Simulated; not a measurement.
# C3H3Mg at 2 levels of theory: results, times and hardware

C3H3Mg has 7 atoms, and is taken here with a charge of −1 and with spin multiplicity 1. A run at the r²SCAN-D4/def2-SVPD level (105 basis functions) took 2.6 s, on 2 threads of an Intel Xeon at 2.5 GHz (Skylake/Cascade Lake). Every run below took under ten seconds.

Neighbour distances: Mg–C 2.01 to 2.40 Å, C–C 1.31 to 1.67 Å, Mg–H 1.94 Å, C–H 1.10 Å. Single points, run with an electronic-structure code. Each one ran with 2 threads of an Intel Xeon at 2.5 GHz (Skylake/Cascade Lake).

| Method | Basis | Energy (hartree) | HOMO–LUMO gap (eV) | Wall time | Notes |
| --- | --- | --- | --- | --- | --- |
| r²SCAN-D4 | def2-SVPD (105 functions) | −315.80292 | 1.77 | 2.6 s | no search from other starts |
| HF | STO-3G (27 functions) | −310.64394 | – | 0.27 s |  |

No cost ratio is given, since the runs differ in settings. The highest filled level lies above zero in at least one run, where the extra charge is then held only by the finite basis.

The r²SCAN-D4/def2-SVPD run was launched with `dft run input.yaml --threads 2 --pin off --max-ram 4350MiB --events-out events.jsonl --progress --plain --runs-dir runs`.

Times are wall-clock times, each measured once on a host shared with other jobs, which makes it rough. The times of the program are those of a development build of December 2026. Unless noted, its times include a search for a lower state from other starts. Results belong to these settings; their convergence is not shown here.
